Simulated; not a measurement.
# How long does CCSD(T) take for C5H15AlN2O?

C5H15AlN2O has 24 atoms, and is taken here as neutral and with spin multiplicity 1. A run at the CCSD(T)/def2-TZVPP level took 40 s, on one NVIDIA H100 GPU and 4 threads of an AMD EPYC 7R13 (Zen 3).

Neighbour distances include: Al–O 1.70 Å, Al–N 1.78 Å, C–O 1.38 Å, C–N 1.44 Å. Single points, run with an electronic-structure code. Settings: def2-TZVPP. Each one ran with one NVIDIA H100 GPU and 4 threads of an AMD EPYC 7R13 (Zen 3).

| Method | Energy (hartree) | Dipole (D) | Wall time | Notes |
| --- | --- | --- | --- | --- |
| PBE-D4 | −626.34534 | 0.74 | 2.4 s | also forces |
| r²SCAN-D4 | −626.71739 | 0.76 | 2.5 s | also forces |
| B3LYP-D4 | −627.03330 | 0.79 | 3.1 s | also forces |
| PBE0-D4 | −626.40828 | 0.79 | 3.0 s | also forces |
| ωB97M-V | −626.76596 | 0.80 | 5.4 s | also forces |
| B2PLYP | −626.52132 | – | 4.1 s |  |
| MP2 | −625.60982 | – | 2.2 s |  |
| CCSD(T) | −625.75098 | – | 40 s |  |

No ratio to PBE-D4 is drawn for the higher levels, because of different settings or a GPU on a shared host.

Each time is the wall time of a single run on a host shared with other jobs, which makes it rough. Other jobs may have used the GPU too. The times of the program are those of a development build of December 2026. Unless noted, its times include a search for a lower state from other starts. Results belong to these settings; their convergence is not shown here.
